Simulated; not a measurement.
# C6H12: results and run times by method

C6H12 (SMILES CCC=C(C)C) has 18 atoms, and is taken here as neutral and with spin multiplicity 3, which need not be its ground state. A run at the B3LYP/6-31G* level (114 basis functions) took 28 s, on 1 thread of an Arm Neoverse V1. Every run below took under a minute.

Neighbour distances: C–C 1.33 to 1.53 Å, C–H 1.09 to 1.10 Å. Single points, run with an electronic-structure code. Settings: unrestricted. Each run used 1 thread of an Arm Neoverse V1.
- HF (3-21G, 78 functions): 2.8 s; energy −232.75045 hartree
- B3LYP (6-31G*, 114 functions): 28 s; energy −235.69368 hartree

No cost ratio is given, since the runs differ in settings.

The B3LYP/6-31G* run was launched with `dft run in.yaml --threads 1 --pin off --max-ram 3480MiB --events-out events.jsonl --progress --plain --runs-dir runs`.

Each time is the wall time of a single run on a host shared with other jobs, which makes it rough. The times of the program are those of a development build of December 2026. Unless noted, its times include a search for a lower state from other starts. The results hold for the settings shown, and need not be converged.
